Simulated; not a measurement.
# CH4F at 6 levels of theory: results, times and hardware

CH4F (SMILES F.[CH3]) has 6 atoms, and is taken here as neutral and with spin multiplicity 2. A geometry optimisation at the MP2/def2-TZVPP level (118 basis functions) took 18 s, on 2 threads of an Intel Xeon Platinum 8259CL (Cascade Lake). Every run below took under ten minutes.

Neighbour distances at the start: F–H 0.93 Å, C–H 1.08 Å. No bond of normal length joins HF and CH3, which come within 2.04 Å. Geometry optimisations, run with an electronic-structure code. Settings: unrestricted.

| Method | Basis | Energy (hartree) | Correlation energy (hartree) | Dipole (D) | Wall time | Hardware | Notes |
| --- | --- | --- | --- | --- | --- | --- | --- |
| PBE-D4 | def2-TZVPP (118 functions) | −140.19110 | – | 2.70 | 16 s | 2 threads, Arm Neoverse N1 |  |
| r²SCAN-D4 | def2-TZVPP (118 functions) | −140.28234 | – | 2.64 | 24 s | 2 threads, Arm Neoverse N1 |  |
| B3LYP-D4 | def2-TZVPP (118 functions) | −140.35992 | – | 2.66 | 13 s | 2 threads, Arm Neoverse N1 |  |
| B2PLYP | def2-TZVPP (118 functions) | −140.25440 | – | – | 59 s | 2 threads, Arm Neoverse N1 | 2 frozen orbitals |
| MP2 | def2-TZVPP (118 functions) | −140.07687 | −0.43078 | – | 18 s | 2 threads, Intel Xeon Platinum 8259CL (Cascade Lake) | 2 frozen orbitals |
| CCSD(T) | cc-pV(T+d)Z | −140.10435 | −0.46655 | – | 5.0 min | 8 threads, virtual AMD Turin (Zen 5) | 2 frozen orbitals |

No ratio to PBE-D4/def2-TZVPP is drawn for the higher levels, because of different hardware or settings or possibly different numbers of steps.

The MP2/def2-TZVPP run was launched with `dft run input.yaml --threads 2 --pin off --max-ram 5120MiB --backend cpu --events-out ev --progress --plain --runs-dir out`.

Each time is the wall time of a single run on a host shared with other jobs, which makes it rough. The program was a development build of December 2026, and later builds may differ in speed. Unless noted, its times include a search for a lower state from other starts. Results belong to these settings; their convergence is not shown here.
